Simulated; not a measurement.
# The cost of calculations on C2H4AlI

C2H4AlI has 8 atoms, and is taken here as neutral and with spin multiplicity 1. A run at the r²SCAN-D4/def2-SVP level (92 basis functions) took 5.4 s, on 1 thread of an AMD EPYC (Zen 3).

Neighbour distances include: Al–I 2.52 Å, Al–C 1.94 Å, C–C 1.21 Å, Al–H 1.53 Å. No bond of normal length joins C2H2AlI, H and H, which come within 0.82 Å. Single points, computed with an electronic-structure code. Each one ran with 1 thread of an AMD EPYC (Zen 3).

| Method | Basis | Energy (hartree) | Wall time | Notes |
| --- | --- | --- | --- | --- |
| r²SCAN-D4 | def2-SVP (92 functions) | −618.60360 | 5.4 s | no search from other starts; core potential |
| HF | STO-3G (50 functions) | −7166.78373 | 1.8 s |  |

No ratio is drawn from the two times, since the runs differ in settings.

The r²SCAN-D4/def2-SVP run was launched with `dft run input.yaml --threads 1 --pin off --max-ram 2610MiB --events-out events.jsonl --progress --plain --runs-dir runs`.

Times are wall-clock times, each measured once on a shared host, where other jobs can slow it. The times of the program are those of a development build of December 2026. Unless noted, its times include a search for a lower state from other starts. Results belong to these settings; their convergence is not shown here.
